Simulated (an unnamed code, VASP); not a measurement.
# Mg2SeS at 6 levels of theory: results, times and hardware

The system is a crystal of composition Mg2SeS. A run at the G₀W₀@PBE level (4 atoms, 4×4×4 k mesh) finished in 4.1 min in the unnamed code, on 2 threads of an Arm Neoverse V2.

Cell: 4 atoms, space group P-4m2, edges of 4.106, 4.106 and 5.796 Å, angles of 90°, 24.43 Å³ per atom. Single points, run with the unnamed code. Settings: no spin polarisation. Each one ran with 2 threads of an Arm Neoverse V2.

| Method | Basis | k mesh | Gap (eV) | Pressure (GPa) | Largest force (eV/Å) | Wall time | Notes |
| --- | --- | --- | --- | --- | --- | --- | --- |
| PBE | PAW, 420 eV | 6×6×4 | 2.85 | 1.1 | 0.031 | 7.0 s | also forces, stress and bands on a path |
| r²SCAN | PAW, 500 eV | 6×6×4 | 3.47 | 0.0 | 0.000 | 8.2 s | also forces, stress and bands on a path |
| HSE06 | PAW, 420 eV | 4×4×4 | 3.83 | 0.1 | 0.016 | 60 s | also forces, stress and bands on a path |
| PBE0 | PAW, 420 eV | 4×4×4 | 4.51 | 0.1 | 0.018 | 61 s | also forces, stress and bands on a path |
| G₀W₀@PBE | PAW, 420 eV | 4×4×4 | 4.32 | – | – | 4.1 min | 291 empty bands; screening to 120 eV; contour deformation |

No ratio to PBE is drawn for the higher levels, since the runs differ in settings. The 4.32 eV of G₀W₀@PBE is a quasiparticle gap; its starting point has 2.85 eV.

Starting cell: 4 atoms, space group P-4m2, edges of 4.135, 4.135 and 5.838 Å, angles of 90°, 24.96 Å³ per atom. Relaxations of cell and atoms, run with VASP 6.6.1. Settings: a 6×6×4 k mesh; no spin polarisation.

| Method | Basis | Relaxed volume (Å³/atom) | Gap (eV) | Hardware |
| --- | --- | --- | --- | --- |
| LDA | PAW (Mg, S, Se), 600 eV | 23.44 | 2.75 | 1 MPI rank, AMD EPYC 7R13 (Zen 3) |
| r²SCAN | PAW (Mg, S, Se), 660 eV | 24.33 | 3.47 | 1 MPI rank, Intel Xeon 6975P-C (Granite Rapids) |

The G₀W₀@PBE run was launched with `dft run input.yaml --threads 2 --pin off --max-ram 2211MiB --backend cpu --events-out ev --progress --plain --runs-dir out`.

Times are wall-clock times, each measured once on a shared host, where other jobs can slow it. The times of the unnamed code are those of a development build of December 2026. Gaps are read on the k mesh, which can miss the band edges. Results belong to these settings; their convergence is not shown here.
